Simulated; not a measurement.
# AlGeSiH6 at 2 levels of theory: results, times and hardware

AlGeSiH6 (SMILES [SiH2+][AlH][GeH3]) has 9 atoms, and is taken here with a charge of +1 and with spin multiplicity 1. A run at the r²SCAN-D4/def2-SVP level (98 basis functions) needed 0.88 s, on 2 threads of an Intel Xeon 6975P-C (Granite Rapids). Every run below took under ten seconds.

Neighbour distances include: Al–Ge 2.41 Å, Al–Si 2.54 Å, Ge–H 1.50 to 1.51 Å, Si–H 1.48 to 1.49 Å. Single points, computed with an electronic-structure code. Each run used 2 threads of an Intel Xeon 6975P-C (Granite Rapids).
- r²SCAN-D4 (def2-SVP, 98 functions; no search from other starts): 0.88 s; energy −2611.68114 hartree, HOMO–LUMO gap 1.67 eV
- HF (STO-3G, 42 functions): 0.12 s; energy −2579.68354 hartree

No cost ratio is given, since the runs differ in settings.

The r²SCAN-D4/def2-SVP run was launched with `dft run input.yaml --threads 2 --pin off --max-ram 4350MiB --events-out events.jsonl --progress --plain --runs-dir runs`.

Each time is the wall time of a single run on a host shared with other jobs, which makes it rough. The program was a development build of December 2026, and later builds may differ in speed. Unless noted, its times include a search for a lower state from other starts. The results hold for the settings shown, and need not be converged.
